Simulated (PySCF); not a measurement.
# CH4BrClGaN: results and run times by method

CH4BrClGaN (SMILES C[NH][Ga]([Cl])[Br]) has 9 atoms, and is taken here as neutral and with spin multiplicity 1. An NMR calculation at the PBE0/pcSseg-1 level (160 basis functions) took 21 s in PySCF, on 1 thread of an Arm Neoverse V2. Every run below took under a minute.

Neighbour distances include: Ga–Br 2.27 Å, Ga–Cl 2.08 Å, Ga–N 1.83 Å, C–N 1.46 Å. NMR calculations, run with PySCF 2.14.0 (with in-house routines). Settings: density fitting. Each run used 1 thread of an Arm Neoverse V2.
- LDA (pcSseg-1, 160 functions): 18 s; mean C shielding 146.2 ppm, mean H shielding 28.00 ppm, HOMO–LUMO gap 3.74 eV
- HSE06 (6-31G*, 118 functions; continuum solvent, benzene; also field gradients): 22 s; mean C shielding 161.4 ppm, mean H shielding 29.52 ppm, HOMO–LUMO gap 5.01 eV
- PBE0 (pcSseg-1, 160 functions; also field gradients): 21 s; mean C shielding 150.8 ppm, mean H shielding 28.72 ppm, HOMO–LUMO gap 6.10 eV

No ratio to LDA/pcSseg-1 is drawn for HSE06/6-31G* or PBE0/pcSseg-1, since the runs differ in settings.

Times are wall-clock times, each measured once on a shared host, where other jobs can slow it. The results hold for the settings shown, and need not be converged.
